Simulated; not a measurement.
# Timings for CH6Al2BF: HF and r²SCAN

CH6Al2BF (SMILES B[CH2][AlH][AlH][F]) has 11 atoms, and is taken here as neutral and with spin multiplicity 1. A run at the r²SCAN-D4/def2-SVP level (108 basis functions) finished in 1.7 s, on 2 threads of an Arm Neoverse V2. Every run below took under ten seconds.

Neighbour distances include: Al–Al 2.52 Å, Al–F 1.66 Å, Al–C 2.01 Å, B–C 1.53 Å. Single points, run with an electronic-structure code. Each run used 2 threads of an Arm Neoverse V2.
- r²SCAN-D4 (def2-SVP, 108 functions; no search from other starts): 1.7 s; energy −650.87069 hartree
- HF (STO-3G, 39 functions): 0.12 s; energy −641.34553 hartree

No ratio is drawn from the two times, since the runs differ in settings.

The r²SCAN-D4/def2-SVP run was launched with `dft run input.yaml --threads 2 --pin off --max-ram 4350MiB --events-out events.jsonl --progress --plain --runs-dir runs`.

Times are wall-clock times, each measured once on a host shared with other jobs, which makes it rough. The program was a development build of December 2026, and later builds may differ in speed. Unless noted, its times include a search for a lower state from other starts. The results hold for the settings shown, and need not be converged.
